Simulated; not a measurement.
How long does r²SCAN take for SnGeH2F2?

SnGeH2F2 (SMILES [F][GeH]([F])[SnH]) has 6 atoms, and is taken here as neutral and with spin multiplicity 1. A run at the r²SCAN-D4/def2-SVP level (96 basis functions) needed 1.4 s, on 1 thread of an AMD EPYC 9R45 (Zen 5). Every run below took under ten seconds.

Neighbour distances: Sn–Ge 2.71 Å, Ge–F 1.79 Å, Sn–H 1.78 Å, Ge–H 1.55 Å. Single points, run with an electronic-structure code. Each run used 1 thread of an AMD EPYC 9R45 (Zen 5).

Method     Basis                    Energy (hartree)  HOMO–LUMO gap (eV)  Wall time  Notes
r²SCAN-D4  def2-SVP (96 functions)  −2491.80490       1.88                1.4 s      no search from other starts; core potential
HF         STO-3G (57 functions)    −8212.26155       –                   0.52 s

No ratio is drawn from the two times, since the runs differ in settings.

The r²SCAN-D4/def2-SVP run was launched with:
    dft run input.yaml --threads 1 --pin off --max-ram 2610MiB --events-out events.jsonl --progress --plain --runs-dir runs

Each time is the wall time of a single run on a host shared with other jobs, which makes it rough. The program was a development build of December 2026, and later builds may differ in speed. Unless noted, its times include a search for a lower state from other starts. Results belong to these settings; their convergence is not shown here.
